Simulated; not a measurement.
# What PBEsol and r²SCAN cost for Sn3Ge13C16

The system is a periodic cell of composition Sn3Ge13C16. A run at the r²SCAN level (64 atoms, 1×1×1 shifted k mesh) took 3.7 s, on one NVIDIA GB200 GPU and 8 threads of an Arm Neoverse V2. Every run below took under ten seconds.

Cell: 64 atoms, space group P1, edges of 9.308 Å, angles of 90°, 12.60 Å³ per atom. Single point with forces, populations and analysis of states, run with an electronic-structure code. Settings: plane waves to 500 eV with PAW; a 1×1×1 shifted k mesh; no spin polarisation; symmetry off. r²SCAN took 3.7 s on one NVIDIA GB200 GPU and 8 threads of an Arm Neoverse V2. Result: gap 2.75 eV, largest force 0.076 eV/Å.

Starting cell: 64 atoms, space group P1, edges of 9.308 Å, angles of 90°, 12.60 Å³ per atom. Its atoms' positions may differ from those above. Relaxation of the atoms and part of the cell, computed with an electronic-structure code. Further output: populations. Settings: plane waves to 420 eV with PAW; a 1×1×1 shifted k mesh; no spin polarisation; symmetry off. PBEsol took 5.2 s on one NVIDIA GB200 GPU and 8 threads of an Arm Neoverse V2. Result: relaxed volume 12.60 Å³/atom, gap 2.35 eV.

The r²SCAN run was launched with `dft run in.yaml --threads 8 --pin off --max-ram 118750MiB --runs-dir r --events-out ev --progress --plain --backend cuda --devices 0, --max-vram 170GiB`.

Times are wall-clock times, each measured once on a host shared with other jobs, which makes it rough. Other jobs may have used the GPU too. The program was a development build of December 2026, and later builds may differ in speed. Gaps are read on the k mesh, which can miss the band edges. Results belong to these settings; their convergence is not shown here.
